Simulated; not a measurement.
# What r²SCAN and PBE0 cost for CCl2FSi

CCl2FSi (SMILES F[Si+]=C(Cl)Cl) has 5 atoms, and is taken here with a charge of +1 and with spin multiplicity 3, which need not be its ground state. A run at the PBE0/def2-TZVPD level (212 basis functions) took 27 s, on 1 thread of an Intel Xeon Platinum 8259CL (Cascade Lake). Every run below took under a minute.

Neighbour distances: C–Cl 1.67 Å, Si–F 1.60 Å, Si–C 2.12 Å. Single point, computed with an electronic-structure code. Settings: def2-TZVPD (212 functions); unrestricted. PBE0 took 27 s on 1 thread of an Intel Xeon Platinum 8259CL (Cascade Lake). Result: energy −1346.98673 hartree.

Another geometry was used too. Neighbour distances: C–Cl 1.66 Å, Si–F 1.59 Å, Si–C 1.99 Å. Single point, run with an electronic-structure code. Settings: def2-SVP (82 functions); unrestricted; no search from other starts. r²SCAN-D4 took 4.5 s on 1 thread of an Intel Xeon Platinum 8259CL (Cascade Lake). Result: energy −1346.81593 hartree.

The PBE0/def2-TZVPD run was launched with `dft run input.yaml --threads 1 --pin off --max-ram 2610MiB --events-out events.jsonl --progress --plain --runs-dir runs`.

Times are wall-clock times, each measured once on a host shared with other jobs, which makes it rough. The times of the program are those of a development build of December 2026. Unless noted, its times include a search for a lower state from other starts. Results belong to these settings; their convergence is not shown here.
